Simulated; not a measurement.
# What r²SCAN and CCSD(T) cost for C6H7Ga

C6H7Ga has 14 atoms, and is taken here as neutral and with spin multiplicity 1. A run at the CCSD(T)/def2-SVP level (151 basis functions) took 30 s, on 4 threads of an Arm Neoverse V2. Every run below took under a minute.

Neighbour distances: Ga–C 2.19 to 2.20 Å, C–C 1.42 to 1.55 Å, Ga–H 1.57 Å, C–H 1.10 Å. Single points, run with an electronic-structure code. Each run used 4 threads of an Arm Neoverse V2.
- MP2 (def2-TZVPP, 332 functions; 15 frozen orbitals): 8.4 s; energy −2155.61667 hartree, correlation energy −1.21862 hartree
- CCSD(T) (def2-SVP, 151 functions; 15 frozen orbitals): 30 s; energy −2155.01033 hartree, correlation energy −1.11160 hartree

No ratio is drawn from the two times, since the runs differ in settings.

Another geometry was used too. Neighbour distances: Ga–C 2.19 Å, C–C 1.41 to 1.54 Å, Ga–H 1.57 Å, C–H 1.08 to 1.09 Å. Single point, computed with an electronic-structure code. Settings: def2-SVP (151 functions); no search from other starts. r²SCAN-D4 took 2.3 s on 4 threads of an Arm Neoverse V2. Result: energy −2156.96095 hartree.

The CCSD(T)/def2-SVP run was launched with `dft run input.yaml --threads 4 --pin off --max-ram 7830MiB --events-out events.jsonl --progress --plain --runs-dir runs`.

Times are wall-clock times, each measured once on a host shared with other jobs, which makes it rough. The times of the program are those of a development build of December 2026. Unless noted, its times include a search for a lower state from other starts. The results hold for the settings shown, and need not be converged.
